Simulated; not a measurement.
The cost of calculations on C39H27F3O

C39H27F3O (SMILES COc1ccc(-c2ccc(-c3ccc(-c4ccc(-c5ccc(-c6ccc(C(F)=C(F)F)cc6)cc5)cc4)cc3)cc2)cc1) has 70 atoms, and is taken here as neutral and with spin multiplicity 3, which need not be its ground state. A run at the PBE0-D4/def2-SVP level (737 basis functions) finished in 42 s, on one NVIDIA H100 GPU and 2 threads of an AMD EPYC 7R13 (Zen 3). Every run below took under a minute.

Neighbour distances: C–F 1.32 to 1.35 Å, C–O 1.36 to 1.41 Å, C–C 1.36 to 1.48 Å, C–H 1.10 to 1.11 Å. Single points, run with an electronic-structure code. Settings: def2-SVP (737 functions); unrestricted; no search from other starts; density fitting. Hardware for each run: one NVIDIA H100 GPU and 2 threads of an AMD EPYC 7R13 (Zen 3).

Method   Energy (hartree)  Wall time  Notes
PBE-D4   −1873.56195       21 s       started from an earlier run
PBE0-D4  −1873.66284       42 s

No cost ratio is given, since the runs differ in settings.

The PBE0-D4 run was launched with:
    dft run in.yaml --threads 2 --pin off --events-out ev --progress --plain --max-ram 32768MiB --backend cuda --devices 0, --max-vram 18GiB

Each time is the wall time of a single run on a host shared with other jobs, which makes it rough. Other jobs may have used the GPU too. The program was a development build of December 2026, and later builds may differ in speed. The results hold for the settings shown, and need not be converged.
